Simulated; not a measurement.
What PBE and CCSD(T) cost for C3H7BO

C3H7BO (SMILES CBC(C)=O) has 12 atoms, and is taken here as neutral and with spin multiplicity 1. A run at the CCSD(T)/def2-TZVPP level (253 basis functions) needed 3.8 min, on 4 threads of an Arm Neoverse N1. Every run below took under five minutes.

Neighbour distances include: C–O 1.22 Å, C–C 1.49 Å, B–C 1.56 Å, C–H 1.09 to 1.10 Å. Single points, computed with an electronic-structure code. Each one ran with 4 threads of an Arm Neoverse N1.

Method     Basis                       Energy (hartree)  Correlation energy (hartree)  HOMO–LUMO gap (eV)  Dipole (D)  Wall time  Notes
PBE-D4     def2-TZVPP (253 functions)  −218.39314        –                             3.72                2.61        3.7 s      also forces
r²SCAN-D4  def2-TZVPP (253 functions)  −218.54538        –                             4.25                2.75        7.0 s      also forces
PBE0-D4    def2-TZVPP (253 functions)  −218.41300        –                             6.11                –           3.9 s
ωB97M-V    def2-TZVPP (253 functions)  −218.57037        –                             10.38               2.84        17 s       also forces
ωB97X-V    def2-TZVPP (253 functions)  −218.60676        –                             10.72               –           11 s
B2PLYP     def2-TZVPP (253 functions)  −218.48560        –                             –                   –           8.0 s      5 frozen orbitals
MP2        def2-QZVPP (495 functions)  −218.19817        −0.89120                      –                   –           36 s       5 frozen orbitals
CCSD(T)    def2-TZVPP (253 functions)  −218.20883        −0.91195                      –                   –           3.8 min    5 frozen orbitals

At the same numerical settings on the same kind of machine, r²SCAN-D4/def2-TZVPP took about 1.9 times as long as PBE-D4/def2-TZVPP, and ωB97M-V/def2-TZVPP about 4.5 times. No ratio to PBE-D4/def2-TZVPP is drawn for the other higher levels, since the runs differ in settings.

The CCSD(T)/def2-TZVPP run was launched with:
    dft run in.yaml --threads 4 --pin off --events-out ev --progress --plain --max-ram 10444MiB

Each time is the wall time of a single run on a host shared with other jobs, which makes it rough. The program was a development build of December 2026, and later builds may differ in speed. Unless noted, its times include a search for a lower state from other starts. Results belong to these settings; their convergence is not shown here.
